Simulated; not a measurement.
# What HF and r²SCAN cost for CH6AlIn

CH6AlIn has 9 atoms, and is taken here as neutral and with spin multiplicity 1. A run at the r²SCAN-D4/def2-SVP level (88 basis functions) finished in 0.93 s, on 2 threads of an Intel Xeon 6975P-C (Granite Rapids). Every run below took under ten seconds.

Neighbour distances: In–Al 2.77 Å, C–H 1.08 to 1.09 Å. No bond of normal length joins CH4, InAl, H and H, which come within 1.96 Å. Single points, run with an electronic-structure code. Each run used 2 threads of an Intel Xeon 6975P-C (Granite Rapids).
- r²SCAN-D4 (def2-SVP, 88 functions; no search from other starts; core potential): 0.93 s; energy −474.12329 hartree, HOMO–LUMO gap 1.65 eV
- HF (STO-3G, 47 functions): 0.26 s; energy −5962.55533 hartree

No cost ratio is given, since the runs differ in settings.

The r²SCAN-D4/def2-SVP run was launched with `dft run input.yaml --threads 2 --pin off --max-ram 4350MiB --events-out events.jsonl --progress --plain --runs-dir runs`.

Times are wall-clock times, each measured once on a shared host, where other jobs can slow it. The times of the program are those of a development build of December 2026. Unless noted, its times include a search for a lower state from other starts. The results hold for the settings shown, and need not be converged.
